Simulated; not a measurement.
# The cost of calculations on ReFe3

The system is a crystal of composition ReFe3. A run at the r²SCAN level (8 atoms, 9×9×8 k mesh) finished in 2.2 min, on 2 threads of an Arm Neoverse N1.

Cell: 8 atoms, space group P6_3/mmc, edges of 5.094, 5.094 and 4.060 Å, angles of 90°, 90° and 120°, 11.41 Å³ per atom. Single points with forces and stress, computed with an electronic-structure code. Settings: no spin polarisation.
- PBE (plane waves to 420 eV with PAW; 6×6×4 mesh): 9.1 s on 1 thread of an Arm Neoverse V1; no gap, pressure −1.5 GPa, largest force 0.025 eV/Å
- PBEsol (plane waves to 420 eV with PAW; 9×9×8 mesh; also Bader charges and fields on a grid): 82 s on 2 threads of an Arm Neoverse N1; no gap, pressure −12.5 GPa, largest force 0.023 eV/Å
- r²SCAN (plane waves to 500 eV with PAW; 9×9×8 mesh; also Bader charges and fields on a grid): 2.2 min on 2 threads of an Arm Neoverse N1; no gap, pressure −10.4 GPa, largest force 0.108 eV/Å

No ratio to PBE is drawn for r²SCAN, since the runs differ in hardware and settings.

The r²SCAN run was launched with `dft run input.yaml --threads 2 --pin off --max-ram 4096MiB --backend cpu --events-out ev --progress --plain --runs-dir out`.

Each time is the wall time of a single run on a host shared with other jobs, which makes it rough. The program was a development build of December 2026, and later builds may differ in speed. Results belong to these settings; their convergence is not shown here.
